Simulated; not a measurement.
Si5Cl2 at 3 levels of theory: results, times and hardware

Si5Cl2 has 7 atoms, and is taken here with a charge of +1 and with spin multiplicity 2. A run at the CCSD(T)/def2-SVP level (126 basis functions) took 63 s, on 4 threads of an Intel Xeon at 2.5 GHz, building on an earlier run. Every run below took under five minutes.

Neighbour distances: Si–Cl 2.09 to 2.14 Å, Si–Si 2.28 to 2.70 Å. Single points, run with an electronic-structure code. Settings: unrestricted; no search from other starts. Each one ran with 4 threads of an Intel Xeon at 2.5 GHz.

Method   Basis                      Energy (hartree)  Correlation energy (hartree)  Wall time  Notes
PBE-D4   def2-TZVP (259 functions)  −2366.60978       –                             17 s       started from an earlier run
PBE0-D4  def2-TZVP (259 functions)  −2366.78098       –                             71 s
CCSD(T)  def2-SVP (126 functions)   −2363.38496       −0.79751                      63 s       35 frozen orbitals; started from an earlier run

No ratio to PBE-D4/def2-TZVP is drawn for PBE0-D4/def2-TZVP or CCSD(T)/def2-SVP, since the runs differ in settings. ⟨S²⟩ of the unrestricted determinant reaches 0.99, against 0.75 for a pure spin state.

The CCSD(T)/def2-SVP run was launched with:
    dft run in.yaml --threads 4 --pin off --events-out ev --progress --plain --max-ram 4787MiB

Times are wall-clock times, each measured once on a shared host, where other jobs can slow it. The program was a development build of December 2026, and later builds may differ in speed. The results hold for the settings shown, and need not be converged.
